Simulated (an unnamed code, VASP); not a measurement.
# Timings for NaAg26Br27: PBE and r²SCAN

The system is a supercell of composition NaAg26Br27. A run at the r²SCAN level (54 atoms, 2×2×2 k mesh) took 11 min in VASP, on one NVIDIA H100 GPU and 4 MPI ranks on an AMD EPYC 7R13 (Zen 3).

Cell: 54 atoms, edges of 12.270 Å, angles of 60°, 24.19 Å³ per atom. Single point with forces, stress and field gradients, run with VASP 6.6.1. Settings: plane waves to 440 eV with PAW (Ag, Br, Na_pv); a 2×2×2 k mesh; no spin polarisation. r²SCAN took 11 min on one NVIDIA H100 GPU and 4 MPI ranks on an AMD EPYC 7R13 (Zen 3). Result: gap 1.31 eV, pressure 0.1 GPa, largest force 0.033 eV/Å.

The time of r²SCAN includes a first step with PBE, which took 4.8 min. A busy host probably lengthened the run of r²SCAN.

Starting cell: 54 atoms, edges of 12.270 Å, angles of 60°, 24.19 Å³ per atom. Its atoms' positions may differ from those above. Relaxation of the atoms, run with the unnamed code. Further output: populations and field gradients. Settings: plane waves to 420 eV with PAW; a 2×2×2 k mesh; no spin polarisation. PBE result: gap 0.74 eV.

Each step of the r²SCAN run was launched with `mpirun -np 4 vasp_std > vasp.out`.

Each time is the wall time of a single run on a host shared with other jobs, which makes it rough. Other jobs may have used the GPU too. Gaps lie between the cell's highest filled and lowest empty level on the k mesh. Results belong to these settings; their convergence is not shown here.
